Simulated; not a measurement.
# What PBE and CCSD(T) cost for CH3OSSi

CH3OSSi has 7 atoms, and is taken here with a charge of +1 and with spin multiplicity 1. A run at the CCSD(T)/def2-TZVPP level (188 basis functions) finished in 31 s, on 2 threads of an AMD EPYC 7R13 (Zen 3).

Neighbour distances include: Si–S 2.38 Å, S–O 1.62 Å, Si–C 1.93 Å, C–O 1.45 Å. Single points, computed with an electronic-structure code. Settings: def2-TZVPP (188 functions). Each one ran with 2 threads of an AMD EPYC 7R13 (Zen 3).
- PBE-D4: 1.7 s; energy −802.08249 hartree
- r²SCAN-D4: 3.1 s; energy −802.39985 hartree
- B3LYP-D4: 2.3 s; energy −802.56414 hartree
- PBE0-D4: 2.3 s; energy −802.13528 hartree, HOMO–LUMO gap 4.28 eV
- ωB97M-V: 6.5 s; energy −802.44411 hartree
- CCSD(T) (12 frozen orbitals): 31 s; energy −801.38245 hartree, correlation energy −0.72704 hartree

At the same numerical settings on the same kind of machine, r²SCAN-D4 took about 1.8 times as long as PBE-D4, ωB97M-V about 3.9 times and CCSD(T) about 19 times.

The CCSD(T) run was launched with `dft run in.yaml --threads 2 --pin off --events-out ev --progress --plain --max-ram 4352MiB`.

Each time is the wall time of a single run on a shared host, where other jobs can slow it. The program was a development build of December 2026, and later builds may differ in speed. Unless noted, its times include a search for a lower state from other starts. The results hold for the settings shown, and need not be converged.
